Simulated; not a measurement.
# YZnPO: results and run times by method

The system is a crystal of composition YZnPO. A run at the HSE06 level (8 atoms, 4×4×4 k mesh) finished in 2.4 min, on 4 threads of an Arm Neoverse V1. Every run below took under five minutes.

Cell: 8 atoms, space group R-3m, edges of 10.343 Å, angles of 21.6°, 16.42 Å³ per atom. Single points with forces, stress and bands on a path, computed with an electronic-structure code. Settings: no spin polarisation. Each run used 4 threads of an Arm Neoverse V1.
- PBE (plane waves to 420 eV with PAW; 8×8×8 mesh): 9.0 s; gap 1.32 eV, pressure 1.8 GPa, largest force 0.179 eV/Å
- r²SCAN (plane waves to 500 eV with PAW; 8×8×8 mesh): 15 s; gap 1.60 eV, pressure 0.0 GPa, largest force 0.004 eV/Å
- HSE06 (plane waves to 420 eV with PAW; 4×4×4 mesh): 2.4 min; gap 2.05 eV, pressure 0.5 GPa, largest force 0.204 eV/Å
- PBE0 (plane waves to 420 eV with PAW; 4×4×4 mesh; also fields on a grid): 2.4 min; gap 2.71 eV, pressure 0.3 GPa, largest force 0.190 eV/Å

No ratio to PBE is drawn for r²SCAN, HSE06 or PBE0, since the runs differ in settings.

Starting cell: 8 atoms, space group R-3m, edges of 10.388 Å, angles of 21.6°, 16.67 Å³ per atom. Relaxation of cell and atoms, run with an electronic-structure code. Further output: fields on a grid. Settings: plane waves to 500 eV with PAW; an 8×8×8 k mesh; no spin polarisation. r²SCAN took 88 s on 4 threads of an Arm Neoverse V1. Result: relaxed volume 16.42 Å³/atom, gap 1.60 eV.

The HSE06 run was launched with `dft run input.yaml --threads 4 --pin off --max-ram 5529MiB --backend cpu --events-out ev --progress --plain --runs-dir out`.

Times are wall-clock times, each measured once on a shared host, where other jobs can slow it. The program was a development build of December 2026, and later builds may differ in speed. Gaps are read on the k mesh, which can miss the band edges. Results belong to these settings; their convergence is not shown here.
